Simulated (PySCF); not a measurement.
The cost of calculations on C4H9NS

C4H9NS (SMILES CSC=CCN) has 15 atoms, and is taken here as neutral and with spin multiplicity 1. An NMR calculation at the PBE0/pcSseg-1 level (154 basis functions) needed 13 s in PySCF, on 1 thread of an Arm Neoverse V2. Every run below took under a minute.

Neighbour distances include: C–S 1.76 to 1.82 Å, C–N 1.46 Å, C–C 1.33 to 1.50 Å, N–H 1.02 Å. NMR calculations, computed with PySCF 2.14.0 (with in-house routines). Settings: pcSseg-1 (154 functions); density fitting. Hardware for each run: 1 thread of an Arm Neoverse V2.

Method  Mean C shielding (ppm)  Mean H shielding (ppm)  HOMO–LUMO gap (eV)  Wall time  Notes
PBE0    102.3                   28.88                   6.23                13 s       also field gradients
ωB97X   105.2                   29.03                   10.63               16 s

No cost ratio is given, since the runs differ in settings.

Each time is the wall time of a single run on a shared host, where other jobs can slow it. The results hold for the settings shown, and need not be converged.
